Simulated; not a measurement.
# BSiNH3: results and run times by method

BSiNH3 has 6 atoms, and is taken here as neutral and with spin multiplicity 2. A run at the CCSD(T)/def2-TZVPP level (146 basis functions) took 41 s, on 2 threads of an Arm Neoverse V1. Every run below took under a minute.

Neighbour distances: B–Si 1.91 Å, B–N 1.37 Å, Si–H 1.53 Å, N–H 1.01 Å. Single points, computed with an electronic-structure code. Settings: def2-TZVPP (146 functions); unrestricted. Each run used 2 threads of an Arm Neoverse V1.

| Method | Energy (hartree) | Correlation energy (hartree) | Wall time | Notes |
| --- | --- | --- | --- | --- |
| PBE-D4 | −370.62122 | – | 4.5 s |  |
| r²SCAN-D4 | −370.79909 | – | 9.0 s |  |
| B3LYP-D4 | −370.90791 | – | 4.8 s |  |
| PBE0-D4 | −370.65369 | – | 6.0 s |  |
| ωB97M-V | −370.81586 | – | 14 s |  |
| CCSD(T) | −370.24378 | −0.44691 | 41 s | 7 frozen orbitals |

No ratio to PBE-D4 is drawn for the higher levels, because of different settings or searches for a lower state.

The CCSD(T) run was launched with `dft run in.yaml --threads 2 --pin off --events-out ev --progress --plain --max-ram 4352MiB`.

Times are wall-clock times, each measured once on a host shared with other jobs, which makes it rough. The times of the program are those of a development build of December 2026. Unless noted, its times include a search for a lower state from other starts. The results hold for the settings shown, and need not be converged.
